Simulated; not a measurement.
# The cost of calculations on COS2Te

COS2Te (SMILES O=C=S.S=[Te]) has 5 atoms, and is taken here as neutral and with spin multiplicity 1. A run at the r²SCAN-D4/def2-SVP level (90 basis functions) finished in 6.0 s, on 1 thread of an Arm Neoverse V1. Every run below took under ten seconds.

Neighbour distances: Te–S 2.26 Å, C–S 1.54 Å, C–O 1.15 Å. No bond of normal length joins COS and TeS, which come within 3.70 Å. Single points, computed with an electronic-structure code. Hardware for each run: 1 thread of an Arm Neoverse V1.
- r²SCAN-D4 (def2-SVP, 90 functions; no search from other starts; core potential): 6.0 s; energy −1177.37675 hartree
- HF (STO-3G, 55 functions): 3.6 s; energy −7444.64969 hartree

No cost ratio is given, since the runs differ in settings.

The r²SCAN-D4/def2-SVP run was launched with `dft run input.yaml --threads 1 --pin off --max-ram 2610MiB --events-out events.jsonl --progress --plain --runs-dir runs`.

Times are wall-clock times, each measured once on a host shared with other jobs, which makes it rough. The program was a development build of December 2026, and later builds may differ in speed. Unless noted, its times include a search for a lower state from other starts. The results hold for the settings shown, and need not be converged.
